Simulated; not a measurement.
# Na32Cl33: results and run times by method

The system is a supercell of composition Na32Cl33 with a charge of −1 per cell. A run at the HSE06 level (65 atoms, 1×1×1 shifted k mesh) finished in 24 s, on one NVIDIA GB300 GPU and 8 threads of an Arm Neoverse V2.

Cell: 65 atoms, edges of 11.200 Å, angles of 90°, 21.61 Å³ per atom. Single point with forces, populations and analysis of states, run with an electronic-structure code. Settings: plane waves to 420 eV with PAW; a 1×1×1 shifted k mesh; no spin polarisation; symmetry off. HSE06 took 24 s on one NVIDIA GB300 GPU and 8 threads of an Arm Neoverse V2. Result: gap 5.70 eV, largest force 0.057 eV/Å.

Starting cell: 65 atoms, edges of 11.200 Å, angles of 90°, 21.61 Å³ per atom. Its atoms' positions may differ from those above. Relaxation of the atoms, run with an electronic-structure code. Further output: populations. Settings: plane waves to 420 eV with PAW; a 1×1×1 shifted k mesh; no spin polarisation; symmetry off. PBEsol took 14 s on one NVIDIA GB300 GPU and 8 threads of an Arm Neoverse V2. Result: gap 4.23 eV.

The HSE06 run was launched with `dft run in.yaml --threads 8 --pin off --max-ram 118750MiB --runs-dir r --events-out ev --progress --plain --backend cuda --devices 0,`.

Times are wall-clock times, each measured once on a host shared with other jobs, which makes it rough. Other jobs may have used the GPU too. The program was a development build of December 2026, and later builds may differ in speed. Gaps lie between the cell's highest filled and lowest empty level on the k mesh. Results belong to these settings; their convergence is not shown here.
